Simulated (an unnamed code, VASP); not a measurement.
The cost of calculations on CH12O8

The system is a disordered cell of composition CH12O8. A run at the r²SCAN-D3(BJ) level (21 atoms, 1×1×1 k mesh) took 76 s in VASP, with 1 MPI rank on an Intel Xeon.

Starting cell: 21 atoms, edges of 6.050 Å, angles of 90°, 10.54 Å³ per atom. Relaxation of the atoms, run with the unnamed code. Settings: plane waves to 420 eV with PAW; a 1×1×1 k mesh; no spin polarisation; PBE. Result: gap 4.70 eV.

Another structure of this composition: 21 atoms, edges of 5.817 Å, angles of 90°, 9.37 Å³ per atom. Single point with forces and stress, computed with VASP 6.6.1. Settings: plane waves to 580 eV with PAW (C, H, O); a 1×1×1 k mesh; no spin polarisation. r²SCAN-D3(BJ) took 76 s with 1 MPI rank on an Intel Xeon. Result: pressure 0.0 GPa, largest force 3.080 eV/Å.

The forces show that the atoms are well away from equilibrium. The time of r²SCAN-D3(BJ) includes a first step with PBE, which took 17 s.

Each step of the r²SCAN-D3(BJ) run was launched with:
    mpirun -np 1 vasp_gam > vasp.out

Times are wall-clock times, each measured once on a host shared with other jobs, which makes it rough. Gaps lie between the cell's highest filled and lowest empty level on the k mesh. The 1×1×1 mesh is coarse, and a denser one would cost more. The results hold for the settings shown, and need not be converged.
